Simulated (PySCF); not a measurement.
# Timings for C6H8O2: mPW1PW91 and CAM-B3LYP

C6H8O2 (SMILES O=CC1C=COCC1) has 16 atoms, and is taken here as neutral and with spin multiplicity 1. An NMR calculation at the CAM-B3LYP/pcSseg-1 level (176 basis functions) finished in 36 s in PySCF, on 1 thread of an Intel Xeon 6975P-C (Granite Rapids). Every run below took under a minute.

Neighbour distances: C–O 1.20 to 1.41 Å, C–C 1.33 to 1.53 Å, C–H 1.08 to 1.11 Å. NMR calculations, run with PySCF 2.14.0 (with in-house routines). Settings: pcSseg-1 (176 functions); density fitting. Each one ran with 1 thread of an Intel Xeon 6975P-C (Granite Rapids).

| Method | Mean C shielding (ppm) | Mean H shielding (ppm) | HOMO–LUMO gap (eV) | Wall time | Notes |
| --- | --- | --- | --- | --- | --- |
| CAM-B3LYP | 83.5 | 27.12 | 8.41 | 36 s | continuum solvent, tetrahydrofuran |
| mPW1PW91 | 88.1 | 27.22 | 5.96 | 23 s |  |

No ratio is drawn from the two times, since the runs differ in settings.

Each time is the wall time of a single run on a host shared with other jobs, which makes it rough. The results hold for the settings shown, and need not be converged.
